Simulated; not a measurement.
# The cost of calculations on BSiH7SeO

BSiH7SeO (SMILES [BH3-][O+]([SiH3])[SeH]) has 11 atoms, and is taken here as neutral and with spin multiplicity 1. A run at the r²SCAN-D4/def2-SVP level (113 basis functions) took 2.1 s, on 2 threads of an Arm Neoverse V1. Every run below took under ten seconds.

Neighbour distances include: Se–O 1.89 Å, Si–O 1.67 Å, B–O 1.63 Å, Se–H 1.45 Å. Single points, run with an electronic-structure code. Each run used 2 threads of an Arm Neoverse V1.

| Method | Basis | Energy (hartree) | Wall time | Notes |
| --- | --- | --- | --- | --- |
| r²SCAN-D4 | def2-SVP (113 functions) | −2794.73028 | 2.1 s | no search from other starts |
| HF | STO-3G (44 functions) | −2761.44275 | 0.24 s |  |

No ratio is drawn from the two times, since the runs differ in settings.

The r²SCAN-D4/def2-SVP run was launched with `dft run input.yaml --threads 2 --pin off --max-ram 4350MiB --events-out events.jsonl --progress --plain --runs-dir runs`.

Each time is the wall time of a single run on a shared host, where other jobs can slow it. The times of the program are those of a development build of December 2026. Unless noted, its times include a search for a lower state from other starts. Results belong to these settings; their convergence is not shown here.
